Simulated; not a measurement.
How long does CCSD(T) take for CHAlClNO?

CHAlClNO (SMILES N=[C]1[O][Al]1[Cl]) has 6 atoms, and is taken here as neutral and with spin multiplicity 1. A run at the CCSD(T)/def2-TZVPP level (191 basis functions) needed 21 s, on 2 threads of an Intel Xeon 6975P-C (Granite Rapids). Every run below took under a minute.

Neighbour distances include: Al–Cl 2.06 Å, Al–O 1.73 Å, Al–C 1.87 Å, C–O 1.42 Å. Single points, run with an electronic-structure code. Each run used 2 threads of an Intel Xeon 6975P-C (Granite Rapids).

Method     Basis                       Energy (hartree)  Correlation energy (hartree)  HOMO–LUMO gap (eV)  Dipole (D)  Wall time  Notes
LDA        def2-TZVPP (191 functions)  −867.60686        –                             3.32                –           0.80 s
revPBE-D4  def2-TZVPP (191 functions)  −871.28276        –                             3.42                –           1.2 s
B97M-V     def2-TZVPP (191 functions)  −871.24422        –                             3.87                –           4.2 s
r²SCAN-D4  def2-TZVPP (191 functions)  −871.31209        –                             3.89                2.32        2.8 s      also forces
BHLYP-D4   def2-TZVPP (191 functions)  −871.36130        –                             7.31                –           1.9 s
HSE06-D4   def2-TZVPP (191 functions)  −870.97946        –                             4.60                –           1.9 s
PBE0-D4    def2-TZVPP (191 functions)  −871.00076        –                             5.37                –           2.2 s
PBE-QIDH   def2-TZVPP (191 functions)  −870.79526        –                             –                   –           3.1 s      13 frozen orbitals
MP2        def2-QZVPP (341 functions)  −870.24407        −0.90941                      –                   –           9.0 s      13 frozen orbitals
RPA@PBE    def2-TZVPP (191 functions)  −870.55796        −1.31465                      –                   –           3.0 s      13 frozen orbitals
CCSD(T)    def2-TZVPP (191 functions)  −870.20874        −0.90106                      –                   –           21 s       13 frozen orbitals

On like hardware and at like settings, PBE-QIDH/def2-TZVPP took about 2.5 times as long as revPBE-D4/def2-TZVPP, RPA@PBE/def2-TZVPP about 2.4 times and CCSD(T)/def2-TZVPP about 16 times. No ratio to revPBE-D4/def2-TZVPP is drawn for r²SCAN-D4/def2-TZVPP or MP2/def2-QZVPP, since the runs differ in settings.

The CCSD(T)/def2-TZVPP run was launched with:
    dft run in.yaml --threads 2 --pin off --events-out ev --progress --plain --max-ram 4352MiB

Times are wall-clock times, each measured once on a host shared with other jobs, which makes it rough. The program was a development build of December 2026, and later builds may differ in speed. Unless noted, its times include a search for a lower state from other starts. The results hold for the settings shown, and need not be converged.
